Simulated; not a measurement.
# Timings for C8H6O: HF and r²SCAN

C8H6O (SMILES C#CC1C=CC=C1C=O) has 15 atoms, and is taken here as neutral and with spin multiplicity 1. A run at the r²SCAN-D4/def2-SVP level (156 basis functions) needed 4.8 s, on 2 threads of an Arm Neoverse V1. Every run below took under ten seconds.

Neighbour distances: C–O 1.21 Å, C–C 1.20 to 1.51 Å, C–H 1.05 to 1.11 Å. Single points, computed with an electronic-structure code. Each run used 2 threads of an Arm Neoverse V1.
- r²SCAN-D4 (def2-SVP, 156 functions; no search from other starts): 4.8 s; energy −383.05839 hartree, HOMO–LUMO gap 2.87 eV
- HF (STO-3G, 51 functions): 0.50 s; energy −376.39816 hartree

No cost ratio is given, since the runs differ in settings.

The r²SCAN-D4/def2-SVP run was launched with `dft run input.yaml --threads 2 --pin off --max-ram 5220MiB --events-out events.jsonl --progress --plain --runs-dir runs`.

Each time is the wall time of a single run on a shared host, where other jobs can slow it. The times of the program are those of a development build of December 2026. Unless noted, its times include a search for a lower state from other starts. Results belong to these settings; their convergence is not shown here.
